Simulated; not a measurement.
# What PBE and PBE0 cost for C39H23F3OS6

C39H23F3OS6 has 72 atoms, and is taken here with a charge of −1 and with spin multiplicity 2. A run at the PBE0-D4/def2-SVP level (825 basis functions) needed 33 s, on one NVIDIA H100 GPU and 5 threads of an AMD EPYC 7R13 (Zen 3).

Neighbour distances include: C–S 1.74 to 1.75 Å, C–F 1.31 to 1.35 Å, C–O 1.35 to 1.41 Å, C–C 1.35 to 1.46 Å. Single points, computed with an electronic-structure code. Settings: def2-SVP (825 functions); unrestricted; no search from other starts; density fitting. Each one ran with one NVIDIA H100 GPU and 5 threads of an AMD EPYC 7R13 (Zen 3).

| Method | Energy (hartree) | Wall time | Notes |
| --- | --- | --- | --- |
| PBE-D4 | −4258.73072 | 26 s | started from an earlier run |
| PBE0-D4 | −4258.99946 | 33 s |  |

No cost ratio is given, since the runs differ in settings.

The PBE0-D4 run was launched with `dft run in.yaml --threads 5 --pin off --events-out ev --progress --plain --max-ram 66560MiB --backend cuda --devices 0, --max-vram 37GiB`.

Each time is the wall time of a single run on a host shared with other jobs, which makes it rough. Other jobs may have used the GPU too. The program was a development build of December 2026, and later builds may differ in speed. The results hold for the settings shown, and need not be converged.
